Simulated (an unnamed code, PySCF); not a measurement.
# What CCSD(T) cost for C3H6O

C3H6O (SMILES C=C(C)O) has 10 atoms, and is taken here as neutral and with spin multiplicity 1. A run at the CCSD(T)/def2-TZVPP level (208 basis functions) took 44 s in the unnamed code, on 4 threads of an Arm Neoverse V1. Every run below took under a minute.

Neighbour distances: C–O 1.36 Å, C–C 1.33 to 1.49 Å, O–H 0.96 Å, C–H 1.08 to 1.09 Å. Single points, computed with the unnamed code. Each one ran with 4 threads of an Arm Neoverse V1.

| Method | Basis | Energy (hartree) | Correlation energy (hartree) | HOMO–LUMO gap (eV) | Dipole (D) | Wall time | Notes |
| --- | --- | --- | --- | --- | --- | --- | --- |
| BLYP-D4 | def2-TZVPP (208 functions) | −193.15358 | – | 5.25 | – | 1.2 s |  |
| revPBE-D4 | def2-TZVPP (208 functions) | −193.17519 | – | 5.30 | – | 1.2 s |  |
| B97M-V | def2-TZVPP (208 functions) | −193.19398 | – | 5.85 | – | 4.9 s |  |
| r²SCAN-D4 | def2-TZVPP (208 functions) | −193.10401 | – | 5.76 | 0.43 | 2.8 s | also forces |
| HSE06-D4 | def2-TZVPP (208 functions) | −192.98080 | – | 6.72 | – | 1.6 s |  |
| PBE0-D4 | def2-TZVPP (208 functions) | −192.99175 | – | 7.50 | – | 1.4 s |  |
| ωB97X-V | def2-TZVPP (208 functions) | −193.15204 | – | 11.90 | – | 4.2 s |  |
| PBE-QIDH | def2-TZVPP (208 functions) | −192.95798 | – | – | – | 2.7 s | 4 frozen orbitals |
| MP2 | def2-QZVPP (408 functions) | −192.82192 | −0.79299 | – | – | 12 s | 4 frozen orbitals |
| RPA@PBE | def2-TZVPP (208 functions) | −193.18100 | −1.20182 | – | – | 2.9 s | 4 frozen orbitals |
| CCSD(T) | def2-TZVPP (208 functions) | −192.82331 | −0.80338 | – | – | 44 s | 4 frozen orbitals |

At the same numerical settings on the same kind of machine, PBE-QIDH/def2-TZVPP took about 2.2 times as long as BLYP-D4/def2-TZVPP, RPA@PBE/def2-TZVPP about 2.3 times and CCSD(T)/def2-TZVPP about 35 times. No ratio to BLYP-D4/def2-TZVPP is drawn for r²SCAN-D4/def2-TZVPP or MP2/def2-QZVPP, since the runs differ in settings.

Another geometry was used too. Neighbour distances: C–O 1.35 Å, C–C 1.34 to 1.49 Å, O–H 0.96 Å, C–H 1.09 to 1.10 Å. Single points, run with PySCF 2.14.0 (with in-house routines). Settings: def2-TZVP (160 functions); density fitting. Each one ran with 1 thread of an Intel Xeon Platinum 8375C (Ice Lake).

| Method | Energy (hartree) | HOMO–LUMO gap (eV) | Dipole (D) |
| --- | --- | --- | --- |
| PBE-D3(BJ) | −192.97439 | 5.21 | 0.48 |
| r²SCAN-D3(BJ) | −193.10046 | 5.69 | 0.45 |
| PBE0-D3(BJ) | −192.98872 | 7.43 | 0.50 |

The CCSD(T)/def2-TZVPP run was launched with `dft run in.yaml --threads 4 --pin off --events-out ev --progress --plain --max-ram 10444MiB`.

Times are wall-clock times, each measured once on a host shared with other jobs, which makes it rough. The times of the unnamed code are those of a development build of December 2026. Unless noted, its times include a search for a lower state from other starts. The results hold for the settings shown, and need not be converged.
